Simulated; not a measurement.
# CH4LiSn: results and run times by method

CH4LiSn has 7 atoms, and is taken here with a charge of +1 and with spin multiplicity 1. A run at the CCSD(T)/def2-TZVPP level (156 basis functions) took 30 s, on 2 threads of an Arm Neoverse V1. Every run below took under a minute.

Neighbour distances include: Sn–C 2.25 Å, Li–Sn 2.91 Å, Li–C 2.22 Å, Sn–H 1.86 Å. Single points, run with an electronic-structure code. Settings: def2-TZVPP (156 functions); core potential. Each run used 2 threads of an Arm Neoverse V1.

| Method | Energy (hartree) | Correlation energy (hartree) | HOMO–LUMO gap (eV) | Wall time | Notes |
| --- | --- | --- | --- | --- | --- |
| PBE-D4 | −262.04551 | – | – | 1.7 s |  |
| r²SCAN-D4 | −262.17700 | – | – | 3.4 s |  |
| B3LYP-D4 | −262.22377 | – | – | 2.4 s |  |
| PBE0-D4 | −262.06520 | – | 4.34 | 2.1 s |  |
| ωB97M-V | −262.04075 | – | – | 7.5 s |  |
| CCSD(T) | −261.37886 | −0.56605 | – | 30 s | 5 frozen orbitals |

On like hardware and at like settings, r²SCAN-D4 took about 2.0 times as long as PBE-D4, ωB97M-V about 4.4 times and CCSD(T) about 18 times.

The CCSD(T) run was launched with `dft run in.yaml --threads 2 --pin off --events-out ev --progress --plain --max-ram 4352MiB`.

Each time is the wall time of a single run on a shared host, where other jobs can slow it. The times of the program are those of a development build of December 2026. Unless noted, its times include a search for a lower state from other starts. The results hold for the settings shown, and need not be converged.
